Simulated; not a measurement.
# What LDA and CCSD(T) cost for CH7AlSi2

CH7AlSi2 (SMILES C1[SiH2][AlH][SiH2]1) has 11 atoms, and is taken here as neutral and with spin multiplicity 1. A run at the CCSD(T)/def2-TZVPP level (255 basis functions) took 9.4 min, on 2 threads of an Arm Neoverse V1.

Neighbour distances include: Al–Si 2.46 Å, Si–C 1.91 Å, Si–H 1.49 to 1.50 Å, Al–H 1.59 Å. Single points, run with an electronic-structure code. Each one ran with 2 threads of an Arm Neoverse V1.

| Method | Basis | Energy (hartree) | Correlation energy (hartree) | HOMO–LUMO gap (eV) | Dipole (D) | Wall time | Notes |
| --- | --- | --- | --- | --- | --- | --- | --- |
| LDA | def2-TZVPP (255 functions) | −859.95641 | – | 2.34 | – | 2.5 s |  |
| BLYP-D4 | def2-TZVPP (255 functions) | −863.72369 | – | 2.45 | – | 4.0 s |  |
| B97M-V | def2-TZVPP (255 functions) | −863.54315 | – | 2.68 | – | 18 s |  |
| r²SCAN-D4 | def2-TZVPP (255 functions) | −863.63658 | – | 2.81 | 0.64 | 9.5 s | also forces |
| HSE06-D4 | def2-TZVPP (255 functions) | −863.31939 | – | 3.37 | – | 7.0 s |  |
| PBE0-D4 | def2-TZVPP (255 functions) | −863.34220 | – | 4.12 | – | 6.5 s |  |
| r²SCAN0-D4 | def2-TZVPP (255 functions) | −863.62317 | – | 4.33 | – | 9.5 s |  |
| B2PLYP | def2-TZVPP (255 functions) | −863.33555 | – | – | – | 11 s | 16 frozen orbitals |
| MP2 | def2-QZVPP (477 functions) | −862.29272 | −0.53000 | – | – | 41 s | 16 frozen orbitals |
| RPA@PBE | def2-TZVPP (255 functions) | −862.62104 | −0.94224 | – | – | 9.0 s | 16 frozen orbitals |
| CCSD(T) | def2-TZVPP (255 functions) | −862.31647 | −0.57984 | – | – | 9.4 min | 16 frozen orbitals |

On like hardware and at like settings, B2PLYP/def2-TZVPP took about 4.3 times as long as LDA/def2-TZVPP, RPA@PBE/def2-TZVPP about 3.7 times and CCSD(T)/def2-TZVPP about 230 times. No ratio to LDA/def2-TZVPP is drawn for r²SCAN-D4/def2-TZVPP or MP2/def2-QZVPP, since the runs differ in settings.

The CCSD(T)/def2-TZVPP run was launched with `dft run in.yaml --threads 2 --pin off --events-out ev --progress --plain --max-ram 4352MiB`.

Each time is the wall time of a single run on a shared host, where other jobs can slow it. The program was a development build of December 2026, and later builds may differ in speed. Unless noted, its times include a search for a lower state from other starts. Results belong to these settings; their convergence is not shown here.
